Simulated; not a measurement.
# The cost of calculations on GaAl2H

GaAl2H has 4 atoms, and is taken here as neutral and with spin multiplicity 5, which need not be its ground state. A run at the CCSDT(Q)/cc-pVTZ level (125 basis functions) took 36 s, on one NVIDIA H100 GPU and 2 threads of an AMD EPYC 7R13 (Zen 3). Every run below took under a minute.

Neighbour distances: Ga–Al 2.60 Å, Al–Al 2.58 Å, Al–H 1.87 Å. Single points, computed with an electronic-structure code. Settings: unrestricted.

| Method | Basis | Energy (hartree) | Correlation energy (hartree) | Wall time | Hardware | Notes |
| --- | --- | --- | --- | --- | --- | --- |
| PBE | cc-pVTZ (125 functions) | −2409.65049 | – | 25 s | 1 × NVIDIA H100 + 2 threads, AMD EPYC 7R13 (Zen 3) |  |
| r²SCAN | cc-pVTZ (125 functions) | −2410.14764 | – | 21 s | 1 × NVIDIA H100 + 2 threads, AMD EPYC 7R13 (Zen 3) |  |
| HF | cc-pVTZ (125 functions) | −2407.59022 | – | 26 s | 1 thread, AMD EPYC 7R13 (Zen 3) |  |
| B3LYP | cc-pVTZ (125 functions) | −2410.29026 | – | 22 s | 1 × NVIDIA H100 + 2 threads, AMD EPYC 7R13 (Zen 3) |  |
| PBE0 | cc-pVTZ (125 functions) | −2409.73009 | – | 20 s | 1 × NVIDIA H100 + 2 threads, AMD EPYC 7R13 (Zen 3) |  |
| ωB97M-V | cc-pVTZ (125 functions) | −2410.04974 | – | 9.0 s | 1 × NVIDIA H100 + 2 threads, AMD EPYC 7R13 (Zen 3) |  |
| B2PLYP | cc-pVTZ (125 functions) | −2409.54803 | – | 24 s | 1 × NVIDIA H100 + 2 threads, AMD EPYC 7R13 (Zen 3) | 24 frozen orbitals |
| MP2 | cc-pVDZ (68 functions) | −2407.63277 | −0.12888 | 16 s | 1 thread, Arm Neoverse V1 | 24 frozen orbitals |
| RPA@PBE | cc-pVTZ (125 functions) | −2407.91206 | −0.36921 | 23 s | 1 × NVIDIA H100 + 2 threads, AMD EPYC 7R13 (Zen 3) | 24 frozen orbitals |
| CCSD(T) | cc-pVTZ (125 functions) | −2407.79344 | −0.20319 | 35 s | 1 × NVIDIA H100 + 2 threads, AMD EPYC 7R13 (Zen 3) | 24 frozen orbitals |
| CCSDT(Q) | cc-pVTZ (125 functions) | −2407.79757 | −0.20732 | 36 s | 1 × NVIDIA H100 + 2 threads, AMD EPYC 7R13 (Zen 3) | 24 frozen orbitals |

No ratio to PBE/cc-pVTZ is drawn for the higher levels, because of different hardware or settings or searches for a lower state. ⟨S²⟩ of the unrestricted determinant reaches 6.17, against 6.00 for a pure spin state. CCSDT(Q)/cc-pVTZ lies 4.13 millihartree below CCSD(T)/cc-pVTZ. The T1 diagnostic reaches 0.063, so coupled cluster is less dependable here than usual.

The CCSDT(Q)/cc-pVTZ run was launched with `dft run in.yaml --threads 2 --pin off --events-out ev --progress --plain --max-ram 24576MiB --backend cuda --devices 0, --max-vram 18GiB`.

Times are wall-clock times, each measured once on a host shared with other jobs, which makes it rough. Other jobs may have used the GPU too. The program was a development build of December 2026, and later builds may differ in speed. Unless noted, its times include a search for a lower state from other starts. Results belong to these settings; their convergence is not shown here.
